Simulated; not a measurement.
How long does PBE0 take for Ag9?

Ag9 has 9 atoms, and is taken here with a charge of +1 and with spin multiplicity 3, which need not be its ground state. A run at the PBE0-D4/def2-TZVP level (360 basis functions) took 4.1 min, on 4 threads of an Arm Neoverse N1. Every run below took under five minutes.

Neighbour distances: Ag–Ag 2.67 to 2.94 Å. Single points, run with an electronic-structure code. Settings: unrestricted; no search from other starts; core potential.

Method     Basis                      Energy (hartree)  Wall time  Hardware                                              Notes
PBE-D4     def2-SVP (279 functions)   −1322.78618       62 s       4 threads, Intel Xeon Platinum 8259CL (Cascade Lake)
r²SCAN-D4  def2-SVP (279 functions)   −1323.12037       2.6 min    4 threads, Intel Xeon Platinum 8259CL (Cascade Lake)  started from an earlier run
PBE0-D4    def2-TZVP (360 functions)  −1322.93914       4.1 min    4 threads, Arm Neoverse N1

No ratio to PBE-D4/def2-SVP is drawn for r²SCAN-D4/def2-SVP or PBE0-D4/def2-TZVP, since the runs differ in hardware or settings.

The PBE0-D4/def2-TZVP run was launched with:
    dft run in.yaml --threads 4 --pin off --events-out ev --progress --plain --max-ram 8704MiB

Each time is the wall time of a single run on a shared host, where other jobs can slow it. The program was a development build of December 2026, and later builds may differ in speed. Results belong to these settings; their convergence is not shown here.
